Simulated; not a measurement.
# How long does r²SCAN take for YbNi4Cd?

The system is a periodic cell of composition YbNi4Cd. A run at the r²SCAN level (24 atoms, 3×3×3 k mesh) took 7.4 min, on 8 threads of an Arm Neoverse V1.

Cell: 24 atoms, space group F-43m, edges of 6.891 Å, angles of 90°, 13.63 Å³ per atom. Single point with forces, stress and populations, computed with an electronic-structure code. Settings: plane waves to 420 eV with PAW; a 4×4×4 k mesh; spin-polarised. PBEsol took 2.2 min on 8 threads of an Intel Xeon Platinum 8259CL (Cascade Lake). Result: no gap, pressure 0.0 GPa, largest force 0.005 eV/Å, net moment 1.20 μB.

Another cell: 24 atoms, space group F-43m, edges of 6.937 Å, angles of 90°, 13.91 Å³ per atom. Single point with forces, stress and populations, run with an electronic-structure code. Settings: plane waves to 500 eV with PAW; a 3×3×3 k mesh; spin-polarised. r²SCAN took 7.4 min on 8 threads of an Arm Neoverse V1. Result: no gap, pressure −0.2 GPa, net moment 4.53 μB.

The r²SCAN run was launched with `dft run input.yaml --threads 8 --pin off --max-ram 14336MiB --backend cpu --events-out ev --progress --plain --runs-dir out`.

Each time is the wall time of a single run on a shared host, where other jobs can slow it. The program was a development build of December 2026, and later builds may differ in speed. Some runs may not have reached the lowest state. The results hold for the settings shown, and need not be converged.
